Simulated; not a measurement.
# C10H8Br2N2Ni: results and run times by method

C10H8Br2N2Ni has 23 atoms, and is taken here as neutral and with spin multiplicity 1. A run at the RPA@r²SCAN/aug-cc-pVDZ level (479 basis functions) finished in 97 s, on 8 threads of an Intel Xeon 6975P-C (Granite Rapids). Every run below took under five minutes.

Neighbour distances include: Ni–Br 2.30 Å, Ni–N 1.92 Å, C–N 1.35 to 1.36 Å, C–C 1.39 to 1.46 Å. Single points, run with an electronic-structure code. Hardware for each run: 8 threads of an Intel Xeon 6975P-C (Granite Rapids).

| Method | Basis | Energy (hartree) | Correlation energy (hartree) | HOMO–LUMO gap (eV) | Dipole (D) | Wall time | Notes |
| --- | --- | --- | --- | --- | --- | --- | --- |
| PBE-D4 | def2-SVP (303 functions) | −7149.42546 | – | 1.12 | – | 3.2 s | no search from other starts; started from an earlier run |
| r²SCAN-D4 | def2-TZVP (561 functions) | −7152.06827 | – | 1.52 | 11.72 | 11 s | no search from other starts; density fitting; started from an earlier run; also forces |
| PBE0-D4 | def2-SVP (303 functions) | −7149.60763 | – | 2.74 | – | 6.5 s | no search from other starts; started from an earlier run |
| MP2 | def2-SVP (303 functions) | −7145.27438 | −2.46621 | – | – | 46 s | 35 frozen orbitals; no search from other starts; started from an earlier run |
| RPA@r²SCAN | aug-cc-pVDZ (479 functions) | −7147.64261 | −3.82253 | – | – | 97 s | 35 frozen orbitals |

No ratio to PBE-D4/def2-SVP is drawn for the higher levels, because of different settings or a start from an earlier run.

The RPA@r²SCAN/aug-cc-pVDZ run was launched with `dft run in.yaml --threads 8 --pin off --events-out ev --progress --plain --max-ram 19148MiB`.

Each time is the wall time of a single run on a host shared with other jobs, which makes it rough. The program was a development build of December 2026, and later builds may differ in speed. Unless noted, its times include a search for a lower state from other starts. Results belong to these settings; their convergence is not shown here.
